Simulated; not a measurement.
# CHBrF2O at 2 levels of theory: results, times and hardware

CHBrF2O has 6 atoms, and is taken here with a charge of −1 and with spin multiplicity 2. A run at the B2PLYP/def2-TZVP level (178 basis functions) needed 59 s, on 4 threads of an Arm Neoverse V1. Every run below took under five minutes.

Neighbour distances: C–Br 1.93 Å, C–F 1.34 Å, C–O 1.34 Å, O–H 0.97 Å. Single points with forces, computed with an electronic-structure code. Hardware for each run: 4 threads of an Arm Neoverse V1.
- HSE06 (STO-3G, 39 functions; restricted open-shell; density fitting): 1.0 s; energy −2854.41132 hartree
- B2PLYP (def2-TZVP, 178 functions; 13 frozen orbitals; unrestricted): 59 s; energy −2887.28853 hartree

No ratio is drawn from the two times, since the runs differ in settings.

The B2PLYP/def2-TZVP run was launched with `dft run in.yaml --threads 4 --pin off --events-out ev --progress --plain --max-ram 10444MiB`.

Each time is the wall time of a single run on a shared host, where other jobs can slow it. The program was a development build of December 2026, and later builds may differ in speed. Unless noted, its times include a search for a lower state from other starts. The results hold for the settings shown, and need not be converged.
